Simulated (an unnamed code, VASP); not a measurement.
What PBE and r²SCAN cost for Co3

The system is a slab of composition Co3. A run at the r²SCAN level (3 atoms, 15×15×1 k mesh) finished in 16 min in VASP, with 1 MPI rank on an Intel Xeon Platinum 8259CL (Cascade Lake).

Starting cell: 3 atoms, edges of 2.494, 2.494 and 19.033 Å, angles of 90°, 90° and 120°. Relaxation of the atoms, run with the unnamed code. Further output: populations and fields on a grid. Settings: plane waves to 420 eV with PAW; a 15×15×1 k mesh; spin-polarised; started from an earlier run; PBE. Result: no gap, net moment 5.10 μB.

Another structure of this composition: 3 atoms, edges of 2.456, 2.456 and 20.896 Å, angles of 90°, 90° and 120°. Single point with forces, stress, populations and fields on a grid, run with VASP 6.6.1. Settings: plane waves to 520 eV with PAW (Co); a 15×15×1 k mesh; spin-polarised. r²SCAN took 16 min with 1 MPI rank on an Intel Xeon Platinum 8259CL (Cascade Lake). Result: no gap, largest force 0.012 eV/Å, net moment 5.09 μB.

The time of r²SCAN includes a first step with PBE, which took 3.7 min.

Each step of the r²SCAN run was launched with:
    mpirun -np 1 vasp_std > vasp.out

Times are wall-clock times, each measured once on a shared host, where other jobs can slow it. The unnamed code was a development build of December 2026. The results hold for the settings shown, and need not be converged.
